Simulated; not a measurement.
How long does CCSD(T) take for CH2B2ClF?

CH2B2ClF (SMILES FB1CB1Cl) has 7 atoms, and is taken here as neutral and with spin multiplicity 1. A run at the CCSD(T)/def2-TZVPP level (194 basis functions) took 74 s, on 2 threads of an Arm Neoverse V1. Every run below took under five minutes.

Neighbour distances include: B–Cl 1.73 Å, B–F 1.30 Å, B–C 1.50 to 1.63 Å, B–B 1.55 Å. Single points, computed with an electronic-structure code. Each run used 2 threads of an Arm Neoverse V1.

Method     Basis                       Energy (hartree)  Correlation energy (hartree)  HOMO–LUMO gap (eV)  Dipole (D)  Wall time  Notes
BLYP-D4    def2-TZVPP (194 functions)  −649.12104        –                             3.59                –           2.5 s
revPBE-D4  def2-TZVPP (194 functions)  −649.03511        –                             3.56                –           2.2 s
B97M-V     def2-TZVPP (194 functions)  −649.03752        –                             4.12                –           10 s
r²SCAN-D4  def2-TZVPP (194 functions)  −649.03630        –                             4.00                1.88        6.0 s      also forces
BHLYP-D4   def2-TZVPP (194 functions)  −649.07935        –                             8.01                –           3.2 s
HSE06-D4   def2-TZVPP (194 functions)  −648.78420        –                             4.96                –           3.4 s
PBE0-D4    def2-TZVPP (194 functions)  −648.80185        –                             5.74                –           3.0 s
PBE-QIDH   def2-TZVPP (194 functions)  −648.68357        –                             –                   –           6.0 s      9 frozen orbitals
MP2        def2-QZVPP (358 functions)  −648.31596        −0.85696                      –                   –           18 s       9 frozen orbitals
RPA@PBE    def2-TZVPP (194 functions)  −648.65184        −1.26580                      –                   –           4.8 s      9 frozen orbitals
CCSD(T)    def2-TZVPP (194 functions)  −648.29524        −0.85715                      –                   –           74 s       9 frozen orbitals

With matching settings and hardware, PBE-QIDH/def2-TZVPP took about 2.4 times as long as BLYP-D4/def2-TZVPP, RPA@PBE/def2-TZVPP about 1.9 times and CCSD(T)/def2-TZVPP about 30 times. No ratio to BLYP-D4/def2-TZVPP is drawn for r²SCAN-D4/def2-TZVPP or MP2/def2-QZVPP, since the runs differ in settings.

The CCSD(T)/def2-TZVPP run was launched with:
    dft run in.yaml --threads 2 --pin off --events-out ev --progress --plain --max-ram 4352MiB

Times are wall-clock times, each measured once on a host shared with other jobs, which makes it rough. The times of the program are those of a development build of December 2026. Unless noted, its times include a search for a lower state from other starts. The results hold for the settings shown, and need not be converged.
